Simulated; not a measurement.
# The cost of calculations on Ta8NO20

The system is a supercell of composition Ta8NO20 with a charge of +1 per cell. A run at the HSE06 level (29 atoms, 1×1×1 shifted k mesh) finished in 39 s, on 8 threads of an Arm Neoverse V1, building on an earlier run. Every run below took under a minute.

Cell: 29 atoms, edges of 12.505, 6.727 and 13.272 Å, angles of 68.6°, 30.1° and 81.3°, 16.82 Å³ per atom. Single points with forces, computed with an electronic-structure code. Settings: a 1×1×1 shifted k mesh; no spin polarisation. Each one ran with 8 threads of an Arm Neoverse V1.

| Method | Basis | Gap (eV) | Largest force (eV/Å) | Wall time | Notes |
| --- | --- | --- | --- | --- | --- |
| PBEsol | PAW (an earlier set), 550 eV | 2.90 | 0.028 | 5.2 s |  |
| r²SCAN | PAW (an earlier set), 500 eV | 3.36 | 0.193 | 7.6 s |  |
| HSE06 | PAW (an earlier set), 420 eV | 4.41 | 0.452 | 39 s | started from an earlier run; also populations and analysis of states |

No ratio to PBEsol is drawn for r²SCAN or HSE06, since the runs differ in settings.

The HSE06 run was launched with `dft run input.yaml --threads 8 --pin off --max-ram 19783MiB --backend cpu --events-out ev --progress --plain --runs-dir out`.

Times are wall-clock times, each measured once on a shared host, where other jobs can slow it. The times of the program are those of a development build of December 2026. Gaps lie between the cell's highest filled and lowest empty level on the k mesh. The 1×1×1 mesh is coarse, and a denser one would cost more. The results hold for the settings shown, and need not be converged.
